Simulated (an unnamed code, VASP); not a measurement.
# Timings for ZnClF: PBE, HSE06 and more

The system is a slab of composition ZnClF. A run at the HSE06 level (3 atoms, 6×6×1 k mesh) finished in 51 s in the unnamed code, on 4 threads of an Intel Xeon 6975P-C (Granite Rapids).

Cell: 3 atoms, edges of 3.353, 3.353 and 28.349 Å, angles of 90°, 90° and 120°. Single points with forces, stress and bands on a path, computed with the unnamed code. Settings: no spin polarisation. Each one ran with 4 threads of an Intel Xeon 6975P-C (Granite Rapids).

| Method | Basis | k mesh | Gap (eV) | Largest force (eV/Å) | Wall time | Notes |
| --- | --- | --- | --- | --- | --- | --- |
| PBE | PAW, 420 eV | 12×12×1 | 3.51 | 0.281 | 2.6 s |  |
| r²SCAN | PAW, 500 eV | 12×12×1 | 4.13 | 0.005 | 5.6 s | also fields on a grid |
| HSE06 | PAW, 420 eV | 6×6×1 | 5.05 | 0.081 | 51 s |  |
| PBE0 | PAW, 420 eV | 6×6×1 | 5.79 | 0.067 | 50 s | also fields on a grid |
| r²SCANh | PAW, 500 eV | 6×6×1 | 4.95 | 0.060 | 64 s |  |

No ratio to PBE is drawn for the higher levels, since the runs differ in settings.

The cell is the same as above. Single points with forces and stress, run with VASP 6.6.1. Settings: plane waves to 520 eV with PAW (Cl, F, Zn); no spin polarisation.

| Method | k mesh | Gap (eV) | Largest force (eV/Å) | Notes |
| --- | --- | --- | --- | --- |
| PBE | 12×12×1 | 3.49 | 0.316 |  |
| r²SCAN | 12×12×1 | 4.12 | 0.034 | also fields on a grid |
| PBE0 | 6×6×1 | 5.77 | 0.094 | also fields on a grid |

The gap is 0.63 eV wider with r²SCAN than with PBE.

The starting cell is the same as above. Relaxation of the atoms and part of the cell, run with the unnamed code. Settings: plane waves to 420 eV with PAW; a 6×6×1 k mesh; no spin polarisation. HSE06 took 3.0 min on 4 threads of an Intel Xeon 6975P-C (Granite Rapids). Result: gap 5.03 eV.

Another structure of this composition, at the start: 3 atoms, edges of 3.402, 3.402 and 28.349 Å, angles of 90°, 90° and 120°. Relaxations of the atoms and part of the cell, computed with the unnamed code. Settings: a 12×12×1 k mesh; no spin polarisation. Each run used 4 threads of an Intel Xeon 6975P-C (Granite Rapids).

| Method | Basis | Gap (eV) | Wall time | Notes |
| --- | --- | --- | --- | --- |
| PBEsol | PAW, 420 eV | 3.50 | 12 s | also fields on a grid |
| r²SCAN | PAW, 500 eV | 4.13 | 17 s |  |

No ratio is drawn from the two times, since the runs differ in settings.

The HSE06 (single point) run was launched with `dft run input.yaml --threads 4 --pin off --max-ram 5529MiB --backend cpu --events-out ev --progress --plain --runs-dir out`.

Times are wall-clock times, each measured once on a host shared with other jobs, which makes it rough. The times of the unnamed code are those of a development build of December 2026. Gaps lie between the cell's highest filled and lowest empty level on the k mesh. Results belong to these settings; their convergence is not shown here.
